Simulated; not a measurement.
# CH5ClS2Si: results and run times by method

CH5ClS2Si has 10 atoms, and is taken here with a charge of +1 and with spin multiplicity 2. A run at the LC-ωPBE/aug-pcseg-2 level (361 basis functions) took 37 s, on 4 threads of an Arm Neoverse V2. Every run below took under a minute.

Neighbour distances include: S–S 2.04 Å, Si–Cl 2.06 Å, C–S 1.80 Å, Si–C 1.88 Å. Single points, run with an electronic-structure code. Settings: aug-pcseg-2 (361 functions); unrestricted. Each run used 4 threads of an Arm Neoverse V2.

| Method | Energy (hartree) | Wall time | Notes |
| --- | --- | --- | --- |
| PBE-D3(BJ)-ATM | −1586.29483 | 56 s |  |
| LC-ωPBE | −1586.53152 | 37 s | also forces |

No ratio is drawn from the two times, since the runs differ in settings.

The LC-ωPBE run was launched with `dft run in.yaml --threads 4 --pin off --events-out ev --progress --plain --max-ram 10444MiB`.

Times are wall-clock times, each measured once on a shared host, where other jobs can slow it. The times of the program are those of a development build of December 2026. Unless noted, its times include a search for a lower state from other starts. The results hold for the settings shown, and need not be converged.
